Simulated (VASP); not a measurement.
# The cost of calculations on HgCdS2

The system is a crystal of composition HgCdS2. A relaxation of cell and atoms at the r²SCAN level (4 atoms, 9×9×5 k mesh) finished in 55 min in VASP, with 1 MPI rank on an Intel Xeon.

Starting cell: 4 atoms, space group P-3m1, edges of 3.632, 3.632 and 6.785 Å, angles of 90°, 90° and 60°, 19.38 Å³ per atom. Relaxation of cell and atoms, run with VASP 6.6.1. Settings: plane waves to 550 eV with PAW (Cd, Hg, S); a 9×9×5 k mesh; no spin polarisation. r²SCAN took 55 min with 1 MPI rank on an Intel Xeon. Result: relaxed volume 21.22 Å³/atom, gap 0.10 eV.

The time of r²SCAN includes a first relaxation with PBE, which took 14 min.

Another cell: 4 atoms, space group P-3m1, edges of 3.588, 3.588 and 6.704 Å, angles of 90°, 90° and 60°, 18.69 Å³ per atom. Single point with forces and stress, computed with VASP 6.6.1. Settings: plane waves to 500 eV with PAW (Cd, Hg, S); an 8×8×4 k mesh; no spin polarisation. PBE took 2.7 min with 1 MPI rank on an Intel Xeon Platinum 8259CL (Cascade Lake). Result: no gap, pressure 13.7 GPa, largest force 0.067 eV/Å.

Each step of the r²SCAN run was launched with `mpirun -np 1 vasp_std > vasp.out`.

Times are wall-clock times, each measured once on a host shared with other jobs, which makes it rough. Gaps are read on the k mesh, which can miss the band edges. Results belong to these settings; their convergence is not shown here.
